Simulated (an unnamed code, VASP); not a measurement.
# Timings for B17GeN18: PBE, HSE06 and more

The system is a supercell of composition B17GeN18 with a charge of −1 per cell. A run at the HSE06 level (36 atoms, 1×1×1 shifted k mesh) took 8.7 s in the unnamed code, on 8 threads of an Intel Xeon Platinum 8488C (Sapphire Rapids), building on an earlier run.

Cell: 36 atoms, edges of 7.465, 7.465 and 6.495 Å, angles of 90°, 90° and 120°, 8.71 Å³ per atom. Single points with forces, run with the unnamed code. Settings: a 1×1×1 shifted k mesh; no spin polarisation.

| Method | Basis | Gap (eV) | Largest force (eV/Å) | Wall time | Hardware | Notes |
| --- | --- | --- | --- | --- | --- | --- |
| PBE | PAW (an earlier set), 550 eV | 2.88 | 0.022 | 1.9 s | 1 × NVIDIA H100 + 2 threads, AMD EPYC 7R13 (Zen 3) |  |
| r²SCAN | PAW (an earlier set), 500 eV | 3.29 | 0.550 | 1.9 s | 1 × NVIDIA H100 + 2 threads, AMD EPYC 7R13 (Zen 3) |  |
| HSE06 | PAW (an earlier set), 420 eV | 4.00 | 0.607 | 8.7 s | 8 threads, Intel Xeon Platinum 8488C (Sapphire Rapids) | started from an earlier run; also populations and analysis of states |
| HSE06 | PAW (an earlier set), 420 eV | 4.00 | 0.607 | 5.5 s | 1 × NVIDIA H100 + 2 threads, AMD EPYC 7R13 (Zen 3) | started from an earlier run; also populations and analysis of states |

No ratio to PBE is drawn for r²SCAN, HSE06 (CPU) or HSE06 (GPU), since the runs differ in hardware or settings.

The cell is the same as above. Single points with forces and stress, run with VASP 6.6.1. Settings: a 1×1×1 shifted k mesh; no spin polarisation; symmetry off. Hardware for each run: 1 MPI rank on an Intel Xeon (Emerald Rapids).

| Method | Basis | Largest force (eV/Å) | Notes |
| --- | --- | --- | --- |
| PBE | PAW (B, Ge_d, N), 520 eV | 0.094 |  |
| r²SCAN | PAW (B, Ge_d, N), 580 eV | 0.476 | also fields on a grid |
| HSE06 | PAW (B, Ge_d, N), 520 eV | 0.661 | PRECFOCK = Fast |

The HSE06 (unnamed code, CPU) run was launched with `dft run input.yaml --threads 8 --pin off --max-ram 18841MiB --backend cpu --events-out ev --progress --plain --runs-dir out`.

Times are wall-clock times, each measured once on a host shared with other jobs, which makes it rough. Other jobs may have used the GPU too. The times of the unnamed code are those of a development build of December 2026. Gaps lie between the cell's highest filled and lowest empty level on the k mesh. The 1×1×1 mesh is coarse, and a denser one would cost more. The results hold for the settings shown, and need not be converged.
